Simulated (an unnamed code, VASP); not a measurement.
CdZnO2 at 3 levels of theory: results, times and hardware

The system is a crystal of composition CdZnO2. A run at the HSE06 level (4 atoms, 6×6×4 k mesh) needed 3.4 min in the unnamed code, on 4 threads of an Arm Neoverse V1.

Cell: 4 atoms, space group P-4m2, edges of 3.366, 3.366 and 4.894 Å, angles of 90°, 13.86 Å³ per atom. Single points with bands on a path, computed with the unnamed code. Settings: no spin polarisation.

Method  Basis        k mesh  Gap (eV)  Pressure (GPa)  Largest force (eV/Å)  Wall time  Hardware                    Notes
PBE     PAW, 420 eV  8×8×6   none      4.8             0.034                 5.7 s      2 threads, Arm Neoverse V1  also forces and stress
r²SCAN  PAW, 500 eV  8×8×6   0.37      0.0             0.001                 15 s       2 threads, Arm Neoverse V1  also forces and stress
HSE06   PAW, 420 eV  6×6×4   1.45      –               –                     3.4 min    4 threads, Arm Neoverse V1  also Wannier functions

No ratio to PBE is drawn for r²SCAN or HSE06, since the runs differ in hardware or settings.

Starting cell: 4 atoms, space group P-4m2, edges of 3.415, 3.415 and 4.949 Å, angles of 90°, 14.43 Å³ per atom. Relaxation of cell and atoms, computed with VASP 6.6.1. Settings: plane waves to 660 eV with PAW (Cd, O, Zn); a 6×6×6 k mesh; no spin polarisation; r²SCAN. Result: relaxed volume 13.97 Å³/atom, gap 0.36 eV.

r²SCAN includes a first relaxation with PBE.

The HSE06 run was launched with:
    dft run input.yaml --threads 4 --pin off --max-ram 3686MiB --backend cpu --events-out ev --progress --plain --runs-dir out

Times are wall-clock times, each measured once on a host shared with other jobs, which makes it rough. The times of the unnamed code are those of a development build of December 2026. Gaps are read on the k mesh, which can miss the band edges. Results belong to these settings; their convergence is not shown here.
